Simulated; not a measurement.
# BiF3 at 11 levels of theory: results, times and hardware

BiF3 has 4 atoms, and is taken here as neutral and with spin multiplicity 5, which need not be its ground state. A run at the CCSD(T)/def2-TZVPP level (143 basis functions) finished in 3.0 min, on 4 threads of an Arm Neoverse V1, building on an earlier run. Every run below took under five minutes.

Neighbour distances: Bi–F 2.16 Å. No bond of normal length joins BiF, F and F, which come within 1.89 Å. Single points, run with an electronic-structure code. Settings: unrestricted; no search from other starts; core potential; started from an earlier run. Each one ran with 4 threads of an Arm Neoverse V1.

| Method | Basis | Energy (hartree) | Correlation energy (hartree) | Wall time | Notes |
| --- | --- | --- | --- | --- | --- |
| PBE-D4 | def2-TZVP (143 functions) | −513.85307 | – | 2.1 s |  |
| revPBE-D4 | def2-TZVP (143 functions) | −514.08819 | – | 1.9 s |  |
| B97M-V | def2-TZVP (143 functions) | −513.97095 | – | 5.5 s |  |
| r²SCAN-D4 | def2-TZVP (143 functions) | −514.07551 | – | 4.3 s |  |
| B3LYP-D4 | def2-TZVP (143 functions) | −514.16397 | – | 2.4 s |  |
| BHLYP-D4 | def2-TZVP (143 functions) | −513.85802 | – | 5.5 s |  |
| PBE0-D4 | def2-TZVP (143 functions) | −513.79858 | – | 2.5 s |  |
| PBE-QIDH | def2-TZVP (143 functions) | −513.51540 | – | 4.7 s | 7 frozen orbitals |
| MP2 | def2-TZVP (143 functions) | −512.91101 | −1.05581 | 2.6 s | 7 frozen orbitals |
| RPA@PBE | def2-TZVP (143 functions) | −513.36811 | −1.68732 | 3.7 s | 7 frozen orbitals |
| CCSD(T) | def2-TZVPP (143 functions) | −512.93842 | −1.08322 | 3.0 min | 7 frozen orbitals |

No ratio to PBE-D4/def2-TZVP is drawn for the higher levels, because of different settings or a start from an earlier run.

The CCSD(T)/def2-TZVPP run was launched with `dft run in.yaml --threads 4 --pin off --events-out ev --progress --plain --max-ram 3916MiB`.

Each time is the wall time of a single run on a host shared with other jobs, which makes it rough. The times of the program are those of a development build of December 2026. Results belong to these settings; their convergence is not shown here.
